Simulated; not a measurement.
# What r²SCAN and CCSD(T) cost for C4H7BN2Si

C4H7BN2Si (SMILES Bc1ncncc1[SiH3]) has 15 atoms, and is taken here as neutral and with spin multiplicity 1. A run at the CCSD(T)/def2-SVP level (151 basis functions) finished in 23 s, on 2 threads of an Intel Xeon 6975P-C (Granite Rapids). Every run below took under a minute.

Neighbour distances include: Si–C 1.89 Å, C–N 1.33 to 1.36 Å, C–C 1.41 to 1.42 Å, B–C 1.56 Å. Single points, computed with an electronic-structure code. Each one ran with 2 threads of an Intel Xeon 6975P-C (Granite Rapids).

| Method | Basis | Energy (hartree) | Correlation energy (hartree) | Wall time | Notes |
| --- | --- | --- | --- | --- | --- |
| MP2 | def2-TZVPP (357 functions) | −579.37692 | −1.23218 | 17 s | 12 frozen orbitals |
| CCSD(T) | def2-SVP (151 functions) | −578.83086 | −1.11006 | 23 s | 12 frozen orbitals |

No ratio is drawn from the two times, since the runs differ in settings.

Another geometry was used too. Neighbour distances include: Si–C 1.89 Å, C–N 1.31 to 1.34 Å, C–C 1.40 to 1.41 Å, B–C 1.56 Å. Single point, run with an electronic-structure code. Settings: def2-SVP (151 functions); no search from other starts. r²SCAN-D4 took 2.0 s on 2 threads of an Intel Xeon 6975P-C (Granite Rapids). Result: energy −579.93291 hartree, HOMO–LUMO gap 2.40 eV.

The CCSD(T)/def2-SVP run was launched with `dft run input.yaml --threads 2 --pin off --max-ram 5220MiB --events-out events.jsonl --progress --plain --runs-dir runs`.

Each time is the wall time of a single run on a host shared with other jobs, which makes it rough. The times of the program are those of a development build of December 2026. Unless noted, its times include a search for a lower state from other starts. Results belong to these settings; their convergence is not shown here.
